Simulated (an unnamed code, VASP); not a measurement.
# PbIBr at 2 levels of theory: results, times and hardware

The system is a crystal of composition PbIBr. A relaxation of cell and atoms at the r²SCAN+rVV10 level (6 atoms, 4×4×4 k mesh) needed 80 min in VASP, with 1 MPI rank on an Intel Xeon (Emerald Rapids).

Starting cell: 6 atoms, space group P4/nmm, edges of 6.337, 6.337 and 5.927 Å, angles of 90°, 39.67 Å³ per atom. Relaxation of cell and atoms, run with VASP 6.6.1. Settings: plane waves to 550 eV with PAW (Br, I, Pb_d); a 4×4×4 k mesh; no spin polarisation. r²SCAN+rVV10 took 80 min with 1 MPI rank on an Intel Xeon (Emerald Rapids). Result: relaxed volume 40.62 Å³/atom, gap 2.15 eV.

The time of r²SCAN+rVV10 includes a first relaxation with PBE, which took 31 min.

Starting cell: 6 atoms, space group P4/nmm, edges of 4.963, 4.963 and 8.494 Å, angles of 90°, 34.87 Å³ per atom. Relaxation of cell and atoms, computed with the unnamed code. Settings: plane waves to 420 eV with PAW; a 6×6×4 k mesh; no spin polarisation. PBE result: relaxed volume 34.49 Å³/atom, gap 2.42 eV.

Each step of the r²SCAN+rVV10 run was launched with `mpirun -np 1 vasp_std > vasp.out`.

Times are wall-clock times, each measured once on a host shared with other jobs, which makes it rough. Gaps are read on the k mesh, which can miss the band edges. Results belong to these settings; their convergence is not shown here.
